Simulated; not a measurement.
The cost of calculations on AgPb15S16

The system is a supercell of composition AgPb15S16 with a charge of −1 per cell. A run at the r²SCAN level (32 atoms, 2×2×2 k mesh) took 3.2 min, on 4 threads of an Arm Neoverse V2. Every run below took under five minutes.

Starting cell: 32 atoms, edges of 11.762, 11.600 and 11.759 Å, angles of 90°, 95.3° and 90°, 49.93 Å³ per atom. Relaxation of the atoms, run with an electronic-structure code. Further output: populations and field gradients. Settings: plane waves to 420 eV with PAW; a 2×2×2 k mesh; no spin polarisation. PBE took 4.2 min on 4 threads of an Arm Neoverse V2. Result: gap 1.25 eV.

Cell: 32 atoms, edges of 11.762, 11.600 and 11.759 Å, angles of 90°, 95.3° and 90°, 49.93 Å³ per atom. Its atoms' positions may differ from those above. Single point with forces, stress, populations, fields on a grid and field gradients, run with an electronic-structure code. Settings: plane waves to 500 eV with PAW; a 2×2×2 k mesh; no spin polarisation. r²SCAN took 3.2 min on 4 threads of an Arm Neoverse V2. Result: gap 1.58 eV, largest force 0.197 eV/Å.

The r²SCAN run was launched with:
    dft run input.yaml --threads 4 --pin off --max-ram 8192MiB --backend cpu --events-out ev --progress --plain --runs-dir out

Each time is the wall time of a single run on a shared host, where other jobs can slow it. The program was a development build of December 2026, and later builds may differ in speed. Gaps lie between the cell's highest filled and lowest empty level on the k mesh. Results belong to these settings; their convergence is not shown here.
